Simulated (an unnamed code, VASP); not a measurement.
# Ta12C12 at 2 levels of theory: results, times and hardware

The system is a slab of composition Ta12C12. A relaxation of the atoms at the r²SCAN level (24 atoms, 9×7×1 k mesh) finished in 14 min in the unnamed code, on 4 threads of an Intel Xeon Platinum 8488C (Sapphire Rapids).

Starting cell: 24 atoms, edges of 4.462, 5.465 and 25.975 Å, angles of 90°, 90° and 114.1°. Relaxation of the atoms, run with the unnamed code. Further output: fields on a grid. Settings: plane waves to 500 eV with PAW; a 9×7×1 k mesh; no spin polarisation. r²SCAN took 14 min on 4 threads of an Intel Xeon Platinum 8488C (Sapphire Rapids). Result: no gap.

Another structure of this composition: 24 atoms, edges of 6.329, 6.329 and 22.459 Å, angles of 90°, 90° and 120°. Single point with forces and stress, computed with VASP 6.6.1. Settings: plane waves to 520 eV with PAW (C, Ta_pv); a 4×4×1 k mesh; no spin polarisation; PBE. Result: no gap, largest force 3.358 eV/Å.

The forces show that the atoms are well away from equilibrium.

The r²SCAN run was launched with `dft run input.yaml --threads 4 --pin off --max-ram 10240MiB --backend cpu --events-out ev --progress --plain --runs-dir out`.

Times are wall-clock times, each measured once on a host shared with other jobs, which makes it rough. The times of the unnamed code are those of a development build of December 2026. The results hold for the settings shown, and need not be converged.
